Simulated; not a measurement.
# C6H6F2: results and run times by method

C6H6F2 (SMILES FC1C2C3CC1(F)C32) has 14 atoms, and is taken here as neutral and with spin multiplicity 1. A run at the r²SCAN-D4/def2-SVP level (142 basis functions) finished in 1.7 s, on 4 threads of an Arm Neoverse V1. Every run below took under ten seconds.

Neighbour distances: C–F 1.35 to 1.37 Å, C–C 1.50 to 1.55 Å, C–H 1.07 to 1.09 Å. Single points, computed with an electronic-structure code. Each run used 4 threads of an Arm Neoverse V1.
- r²SCAN-D4 (def2-SVP, 142 functions; no search from other starts): 1.7 s; energy −431.29318 hartree
- HF (STO-3G, 46 functions): 0.20 s; energy −423.92404 hartree

No ratio is drawn from the two times, since the runs differ in settings.

The r²SCAN-D4/def2-SVP run was launched with `dft run input.yaml --threads 4 --pin off --max-ram 7830MiB --events-out events.jsonl --progress --plain --runs-dir runs`.

Times are wall-clock times, each measured once on a shared host, where other jobs can slow it. The times of the program are those of a development build of December 2026. Unless noted, its times include a search for a lower state from other starts. Results belong to these settings; their convergence is not shown here.
